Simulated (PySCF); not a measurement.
# C2H4F2Se2 at 2 levels of theory: results, times and hardware

C2H4F2Se2 (SMILES FC[Se][Se]CF) has 10 atoms, and is taken here as neutral and with spin multiplicity 1. An NMR calculation at the PBE0/pcSseg-1 level (170 basis functions) needed 23 s in PySCF, on 1 thread of an Arm Neoverse V1. Every run below took under a minute.

Neighbour distances: Se–Se 2.29 Å, C–Se 1.98 to 1.99 Å, C–F 1.35 to 1.36 Å, C–H 1.09 Å. NMR calculations, run with PySCF 2.14.0 (with in-house routines). Settings: pcSseg-1 (170 functions); density fitting. Hardware for each run: 1 thread of an Arm Neoverse V1.

| Method | Mean C shielding (ppm) | Mean H shielding (ppm) | HOMO–LUMO gap (eV) | Wall time | Notes |
| --- | --- | --- | --- | --- | --- |
| BLYP | 66.1 | 25.49 | 3.68 | 34 s |  |
| PBE0 | 82.7 | 25.61 | 5.76 | 23 s | also field gradients |

No cost ratio is given, since the runs differ in settings.

Each time is the wall time of a single run on a host shared with other jobs, which makes it rough. The results hold for the settings shown, and need not be converged.
